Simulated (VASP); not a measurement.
Li2RhN2 at 2 levels of theory: results, times and hardware

The system is a crystal of composition Li2RhN2. A run at the r²SCAN level (5 atoms, 1×1×1 shifted k mesh) took 52 s in VASP, with 1 MPI rank on an Intel Xeon Platinum 8259CL (Cascade Lake). Every run below took under a minute.

Cell: 5 atoms, space group P-3m1, edges of 3.221, 3.221 and 5.076 Å, angles of 90°, 90° and 120°, 9.12 Å³ per atom. Single points with forces and stress, computed with VASP 6.6.1. Settings: plane waves to 520 eV with PAW (Li_sv, N, Rh_pv); no spin polarisation. Each run used 1 MPI rank on an Intel Xeon Platinum 8259CL (Cascade Lake).

Method  k mesh         Gap (eV)  Largest force (eV/Å)  Wall time
PBE     10×10×5        none      0.074                 42 s
r²SCAN  1×1×1 shifted  none      2.368                 52 s

No ratio is drawn from the two times, since the runs differ in settings. The time of r²SCAN includes a first step with PBE, which took 6.7 s.

Each step of the r²SCAN run was launched with:
    mpirun -np 1 vasp_std > vasp.out

Each time is the wall time of a single run on a shared host, where other jobs can slow it. The 1×1×1 mesh is coarse, and a denser one would cost more. Results belong to these settings; their convergence is not shown here.
